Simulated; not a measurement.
# Pt3Sb at 2 levels of theory: results, times and hardware

The system is a crystal of composition Pt3Sb. A relaxation of cell and atoms at the r²SCAN level (4 atoms, 6×6×6 k mesh) finished in 40 s, on 1 thread of an Arm Neoverse V2.

Starting cell: 4 atoms, space group Pm-3m, edges of 3.999 Å, angles of 90°, 15.99 Å³ per atom. Relaxation of cell and atoms, run with an electronic-structure code. Settings: plane waves to 500 eV with PAW; a 6×6×6 k mesh; no spin polarisation. r²SCAN took 40 s on 1 thread of an Arm Neoverse V2. Result: relaxed volume 16.68 Å³/atom, no gap.

Starting cell: 4 atoms, space group Pm-3m, edges of 4.039 Å, angles of 90°, 16.47 Å³ per atom. Relaxation of cell and atoms, computed with an electronic-structure code. Settings: plane waves to 420 eV with PAW; a 10×10×10 k mesh; no spin polarisation. PBEsol took 23 s on 1 thread of an Intel Xeon Platinum 8488C (Sapphire Rapids). Result: relaxed volume 16.46 Å³/atom, no gap.

The r²SCAN run was launched with `dft run input.yaml --threads 1 --pin off --max-ram 2560MiB --backend cpu --events-out ev --progress --plain --runs-dir out`.

Each time is the wall time of a single run on a host shared with other jobs, which makes it rough. The program was a development build of December 2026, and later builds may differ in speed. Results belong to these settings; their convergence is not shown here.
